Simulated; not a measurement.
What PBE and CCSD(T) cost for CH2AlOS

CH2AlOS (SMILES [AlH2][C+]1OS1) has 6 atoms, and is taken here with a charge of +1 and with spin multiplicity 1. A run at the CCSD(T)/def2-TZVPP level (174 basis functions) needed 11 s, on 2 threads of an AMD EPYC 9B45 (Zen 5).

Neighbour distances include: S–O 1.84 Å, C–S 1.70 Å, Al–C 2.10 Å, C–O 1.25 Å. Single points, run with an electronic-structure code. Settings: def2-TZVPP (174 functions). Hardware for each run: 2 threads of an AMD EPYC 9B45 (Zen 5).

Method     Energy (hartree)  Correlation energy (hartree)  HOMO–LUMO gap (eV)  Wall time  Notes
PBE-D4     −754.40208        –                             –                   0.70 s
r²SCAN-D4  −754.70888        –                             –                   1.2 s
B3LYP-D4   −754.86846        –                             –                   1.0 s
PBE0-D4    −754.44120        –                             4.65                0.95 s
ωB97M-V    −754.75148        –                             –                   2.8 s
CCSD(T)    −753.70218        −0.67662                      –                   11 s       12 frozen orbitals

With matching settings and hardware, ωB97M-V took about 2.2 times as long as r²SCAN-D4, and CCSD(T) about 8.4 times. No ratio to r²SCAN-D4 is drawn for PBE0-D4, because of a very short run.

The CCSD(T) run was launched with:
    dft run in.yaml --threads 2 --pin off --events-out ev --progress --plain --max-ram 4352MiB

Times are wall-clock times, each measured once on a shared host, where other jobs can slow it. The program was a development build of December 2026, and later builds may differ in speed. Unless noted, its times include a search for a lower state from other starts. Results belong to these settings; their convergence is not shown here.
